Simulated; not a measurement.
CH2AgBrGe: results and run times by method

CH2AgBrGe (SMILES [Br][Ge+]1[CH2][Ag-]1) has 6 atoms, and is taken here as neutral and with spin multiplicity 1. A run at the CCSD(T)/def2-SVP level (119 basis functions) needed 33 s, on 2 threads of an Arm Neoverse V1. Every run below took under a minute.

Neighbour distances include: Ag–Ge 2.82 Å, Ge–Br 2.41 Å, Ag–C 2.16 Å, Ge–C 1.93 Å. Single points, computed with an electronic-structure code. Settings: core potential. Each run used 2 threads of an Arm Neoverse V1.

Method   Basis                       Energy (hartree)  Correlation energy (hartree)  HOMO–LUMO gap (eV)  Dipole (D)  Wall time  Notes
PBE0     def2-TZVPD (206 functions)  −4836.89183       –                             3.75                4.89        11 s       also forces
MP2      def2-TZVPP (211 functions)  −4834.33442       −1.36838                      –                   –           7.8 s      19 frozen orbitals
CCSD(T)  def2-SVP (119 functions)    −4833.26124       −0.95413                      –                   –           33 s       19 frozen orbitals

No ratio to PBE0/def2-TZVPD is drawn for MP2/def2-TZVPP or CCSD(T)/def2-SVP, since the runs differ in settings.

Another geometry was used too. Neighbour distances include: Ag–Ge 3.17 Å, Ge–Br 2.37 Å, Ag–C 2.16 Å, Ge–C 1.98 Å. Single point, run with an electronic-structure code. Settings: def2-SVP (119 functions); no search from other starts; core potential. r²SCAN-D4 took 3.0 s on 2 threads of an Arm Neoverse V1. Result: energy −4836.86091 hartree.

The CCSD(T)/def2-SVP run was launched with:
    dft run input.yaml --threads 2 --pin off --max-ram 4350MiB --events-out events.jsonl --progress --plain --runs-dir runs

Times are wall-clock times, each measured once on a shared host, where other jobs can slow it. The times of the program are those of a development build of December 2026. Unless noted, its times include a search for a lower state from other starts. The results hold for the settings shown, and need not be converged.
